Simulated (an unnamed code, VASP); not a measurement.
# What PBE and HSE06 cost for CaZn2Sb2

The system is a crystal of composition CaZn2Sb2. A run at the HSE06 level (5 atoms, 6×6×2 k mesh) took 65 s in the unnamed code, on one NVIDIA H100 GPU and 2 threads of an AMD EPYC 7R13 (Zen 3).

Cell: 5 atoms, space group P-3m1, edges of 4.441, 4.441 and 7.460 Å, angles of 90°, 90° and 120°, 25.48 Å³ per atom. Single points with forces, stress and bands on a path, computed with the unnamed code. Settings: no spin polarisation.

| Method | Basis | k mesh | Gap (eV) | Pressure (GPa) | Largest force (eV/Å) | Wall time | Hardware |
| --- | --- | --- | --- | --- | --- | --- | --- |
| PBE | PAW, 420 eV | 6×6×4 | none | 1.4 | 0.128 | 6.6 s | 2 threads, AMD EPYC 7R13 (Zen 3) |
| r²SCAN | PAW, 500 eV | 6×6×4 | 0.14 | 0.0 | 0.003 | 7.2 s | 2 threads, AMD EPYC 7R13 (Zen 3) |
| HSE06 | PAW, 420 eV | 6×6×2 | 0.48 | 0.7 | 0.080 | 65 s | 1 × NVIDIA H100 + 2 threads, AMD EPYC 7R13 (Zen 3) |
| PBE0 | PAW, 420 eV | 6×6×2 | 1.05 | 0.6 | 0.065 | 86 s | 1 × NVIDIA H100 + 2 threads, AMD EPYC 7R13 (Zen 3) |

No ratio to PBE is drawn for r²SCAN, HSE06 or PBE0, since the runs differ in hardware or settings.

Starting cell: 5 atoms, space group P-3m1, edges of 4.441, 4.441 and 7.464 Å, angles of 90°, 90° and 120°, 25.50 Å³ per atom. Relaxations of cell and atoms, computed with VASP 6.6.1. Settings: no spin polarisation. Each run used 1 MPI rank on an AMD EPYC (Zen 5).

| Method | Basis | k mesh | Relaxed volume (Å³/atom) | Gap (eV) |
| --- | --- | --- | --- | --- |
| PBEsol | PAW (Ca_sv, Sb, Zn), 500 eV | 9×9×6 | 24.85 | none |
| r²SCAN | PAW (Ca_sv, Sb, Zn), 600 eV | 8×8×5 | 25.57 | 0.11 |

r²SCAN includes a first step with PBE.

Each step of the r²SCAN (VASP) run was launched with `mpirun -np 1 vasp_std > vasp.out`.

Each time is the wall time of a single run on a host shared with other jobs, which makes it rough. Other jobs may have used the GPU too. The unnamed code was a development build of December 2026, and later builds may differ in speed. Gaps are read on the k mesh, which can miss the band edges. The results hold for the settings shown, and need not be converged.
